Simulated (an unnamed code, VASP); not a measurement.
What PBE and HSE06 cost for Mg3CdS4

The system is a crystal of composition Mg3CdS4. A run at the HSE06 level (8 atoms, 4×4×2 k mesh) finished in 4.3 min in the unnamed code, on 4 threads of an Arm Neoverse N1.

Cell: 8 atoms, space group Cm, edges of 7.699, 7.699 and 7.025 Å, angles of 117.1°, 117.1° and 30.6°, 23.35 Å³ per atom. Single points with forces, stress and bands on a path, run with the unnamed code. Settings: no spin polarisation. Hardware for each run: 4 threads of an Arm Neoverse N1.

Method  Basis        k mesh  Gap (eV)  Pressure (GPa)  Largest force (eV/Å)  Wall time  Notes
PBE     PAW, 420 eV  6×6×4   2.66      1.1             0.031                 35 s       also fields on a grid
r²SCAN  PAW, 500 eV  6×6×4   3.22      0.0             0.001                 44 s
HSE06   PAW, 420 eV  4×4×2   3.72      0.1             0.013                 4.3 min
PBE0    PAW, 420 eV  4×4×2   4.40      0.0             0.017                 4.3 min    also fields on a grid

No ratio to PBE is drawn for r²SCAN, HSE06 or PBE0, since the runs differ in settings.

The cell is the same as above. Single points with forces and stress, computed with VASP 6.6.1. Settings: no spin polarisation.

Method  Basis                    k mesh  Gap (eV)  Pressure (GPa)  Largest force (eV/Å)  Hardware
PBE     PAW (Cd, Mg, S), 600 eV  6×6×4   2.66      1.1             0.073                 1 MPI rank, Intel Xeon
r²SCAN  PAW (Cd, Mg, S), 660 eV  6×6×4   3.21      −0.1            0.061                 1 MPI rank, Intel Xeon (Emerald Rapids)
PBE0    PAW (Cd, Mg, S), 520 eV  4×4×2   4.41      −0.1            0.037                 1 MPI rank, Intel Xeon (Emerald Rapids)

Starting cell: 8 atoms, space group Cm, edges of 7.750, 7.750 and 7.069 Å, angles of 117.1°, 117.1° and 30.6°, 23.81 Å³ per atom. Relaxation of cell and atoms, run with the unnamed code. Settings: plane waves to 500 eV with PAW; a 6×6×4 k mesh; no spin polarisation. r²SCAN took 2.4 min on 4 threads of an Arm Neoverse N1. Result: relaxed volume 23.35 Å³/atom, gap 3.22 eV.

The HSE06 run was launched with:
    dft run input.yaml --threads 4 --pin off --max-ram 5529MiB --backend cpu --events-out ev --progress --plain --runs-dir out

Times are wall-clock times, each measured once on a shared host, where other jobs can slow it. The times of the unnamed code are those of a development build of December 2026. Gaps are read on the k mesh, which can miss the band edges. Results belong to these settings; their convergence is not shown here.
